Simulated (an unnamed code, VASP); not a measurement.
# TaCu14 at 2 levels of theory: results, times and hardware

The system is a slab of composition TaCu14. A relaxation of the atoms at the r²SCAN level (15 atoms, 9×9×1 k mesh) took 3.1 min in the unnamed code, on 4 threads of an Intel Xeon Platinum 8259CL (Cascade Lake).

Starting cell: 15 atoms, edges of 4.383, 4.383 and 20.265 Å, angles of 90°, 90° and 120°. Relaxation of the atoms, computed with the unnamed code. Further output: fields on a grid. Settings: plane waves to 500 eV with PAW (an earlier set); a 9×9×1 k mesh; no spin polarisation. r²SCAN took 3.1 min on 4 threads of an Intel Xeon Platinum 8259CL (Cascade Lake). Result: no gap.

Another structure of this composition, at the start: 15 atoms, edges of 4.444, 4.444 and 20.380 Å, angles of 90°, 90° and 120°. Relaxation of the atoms, computed with VASP 6.6.1. Settings: plane waves to 520 eV with PAW (Cu, Ta_pv); a 9×9×1 k mesh; no spin polarisation. PBE result: no gap.

The r²SCAN run was launched with `dft run input.yaml --threads 4 --pin off --max-ram 10240MiB --backend cpu --events-out ev --progress --plain --runs-dir out`.

Times are wall-clock times, each measured once on a host shared with other jobs, which makes it rough. The times of the unnamed code are those of a development build of December 2026. Results belong to these settings; their convergence is not shown here.
